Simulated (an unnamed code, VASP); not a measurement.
# What LDA and r²SCAN cost for Cr8Ga3P3

The system is an interface cell of composition Cr8Ga3P3. A run at the r²SCAN level (14 atoms, 9×9×2 k mesh) finished in 76 min in VASP, with 1 MPI rank on an AMD EPYC (Zen 5).

Cell: 14 atoms, edges of 3.855, 3.855 and 16.544 Å, angles of 90°, 90° and 120°. Single point with forces and stress, run with VASP 6.6.1. Settings: plane waves to 440 eV with PAW (Cr_pv, Ga_d, P); a 9×9×2 k mesh; no spin polarisation. r²SCAN took 76 min with 1 MPI rank on an AMD EPYC (Zen 5). Result: gap 0.04 eV, largest force 0.090 eV/Å.

The time of r²SCAN includes a first step with PBE, which took 19 min.

Another structure of this composition, at the start: 14 atoms, edges of 3.855, 3.855 and 16.055 Å, angles of 90°, 90° and 120°. Relaxation of the atoms and part of the cell, run with the unnamed code. Further output: populations. Settings: plane waves to 500 eV with PAW; a 9×9×2 k mesh; no spin polarisation; r²SCAN. Result: no gap.

Another structure of this composition: 14 atoms, edges of 3.812, 3.812 and 15.892 Å, angles of 90°, 90° and 120°. Single point with forces and stress, run with VASP 6.6.1. Settings: plane waves to 400 eV with PAW (Cr_pv, Ga_d, P); a 9×9×2 k mesh; no spin polarisation. LDA took 63 min with 1 MPI rank on an AMD EPYC (Zen 5). Result: no gap, largest force 74.104 eV/Å.

The forces show that the atoms are well away from equilibrium.

Each step of the r²SCAN (VASP) run was launched with `mpirun -np 1 vasp_std > vasp.out`.

Each time is the wall time of a single run on a host shared with other jobs, which makes it rough. The unnamed code was a development build of December 2026. Gaps lie between the cell's highest filled and lowest empty level on the k mesh. Results belong to these settings; their convergence is not shown here.
